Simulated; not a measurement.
Timings for SnGeSiH2F: HF and r²SCAN

SnGeSiH2F (SMILES [F][Ge]#[Sn][SiH2+]) has 6 atoms, and is taken here with a charge of +1 and with spin multiplicity 1. A run at the r²SCAN-D4/def2-SVP level (100 basis functions) needed 2.7 s, on 1 thread of an Intel Xeon Platinum 8375C (Ice Lake).

Neighbour distances: Sn–Ge 2.92 Å, Sn–Si 2.56 Å, Ge–F 1.79 Å, Si–H 1.48 Å. Single points, run with an electronic-structure code. Each one ran with 1 thread of an Intel Xeon Platinum 8375C (Ice Lake).

Method     Basis                     Energy (hartree)  HOMO–LUMO gap (eV)  Wall time  Notes
r²SCAN-D4  def2-SVP (100 functions)  −2681.13579       1.15                2.7 s      no search from other starts; core potential
HF         STO-3G (61 functions)     −8399.62335       –                   1.7 s

No cost ratio is given, since the runs differ in settings.

The r²SCAN-D4/def2-SVP run was launched with:
    dft run input.yaml --threads 1 --pin off --max-ram 2610MiB --events-out events.jsonl --progress --plain --runs-dir runs

Times are wall-clock times, each measured once on a shared host, where other jobs can slow it. The program was a development build of December 2026, and later builds may differ in speed. Unless noted, its times include a search for a lower state from other starts. The results hold for the settings shown, and need not be converged.
